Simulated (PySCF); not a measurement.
# C6H8O2Si at 2 levels of theory: results, times and hardware

C6H8O2Si (SMILES COC(=O)C1=CC=C[SiH2]1) has 17 atoms, and is taken here as neutral and with spin multiplicity 1. An NMR calculation at the PBE0/pcSseg-1 level (200 basis functions) took 1.9 min in PySCF, on 1 thread of an Intel Xeon at 2.5 GHz. Every run below took under five minutes.

Neighbour distances include: Si–C 1.89 Å, C–O 1.21 to 1.42 Å, C–C 1.34 to 1.45 Å, Si–H 1.46 Å. NMR calculations, computed with PySCF 2.14.0 (with in-house routines). Settings: density fitting.
- OLYP (MINI, 57 functions; also fields on a grid): 16 s on 1 thread of an Arm Neoverse V2; mean C shielding 117.2 ppm, mean H shielding 25.58 ppm, HOMO–LUMO gap 2.59 eV
- PBE0 (pcSseg-1, 200 functions; also field gradients and a triplet excitation): 1.9 min on 1 thread of an Intel Xeon at 2.5 GHz; mean C shielding 48.8 ppm, mean H shielding 26.20 ppm, HOMO–LUMO gap 4.79 eV

No ratio is drawn from the two times, since the runs differ in hardware and settings.

Each time is the wall time of a single run on a shared host, where other jobs can slow it. Results belong to these settings; their convergence is not shown here.
